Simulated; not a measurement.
# The cost of calculations on Li5H5

Li5H5 has 10 atoms, and is taken here with a charge of −1 and with spin multiplicity 2. A run at the CCSD(T)/def2-TZVPD level (130 basis functions) took 27 s, on 4 threads of an Arm Neoverse V2, building on an earlier run.

Neighbour distances: Li–Li 2.45 to 3.09 Å, Li–H 1.67 to 1.89 Å. Single points, computed with an electronic-structure code. Settings: unrestricted. Hardware for each run: 4 threads of an Arm Neoverse V2.

| Method | Basis | Energy (hartree) | Correlation energy (hartree) | Wall time | Notes |
| --- | --- | --- | --- | --- | --- |
| PBE-D4 | def2-TZVPD (130 functions) | −40.53677 | – | 3.2 s | no search from other starts; started from an earlier run |
| r²SCAN-D4 | def2-TZVPD (130 functions) | −40.63044 | – | 6.0 s | no search from other starts; started from an earlier run |
| PBE0-D4 | def2-TZVPD (130 functions) | −40.56303 | – | 6.0 s |  |
| B2PLYP | STO-3G (30 functions) | −39.86810 | – | 3.2 s | no frozen orbitals; no search from other starts |
| CCSD(T) | def2-TZVPD (130 functions) | −40.54238 | −0.35254 | 27 s | no frozen orbitals; no search from other starts; started from an earlier run |

No ratio to PBE-D4/def2-TZVPD is drawn for the higher levels, because of different settings or a start from an earlier run. The highest filled level lies above zero in at least one run, where the extra charge is then held only by the finite basis.

The CCSD(T)/def2-TZVPD run was launched with `dft run in.yaml --threads 4 --pin off --events-out ev --progress --plain --max-ram 3916MiB`.

Each time is the wall time of a single run on a shared host, where other jobs can slow it. The program was a development build of December 2026, and later builds may differ in speed. Unless noted, its times include a search for a lower state from other starts. The results hold for the settings shown, and need not be converged.
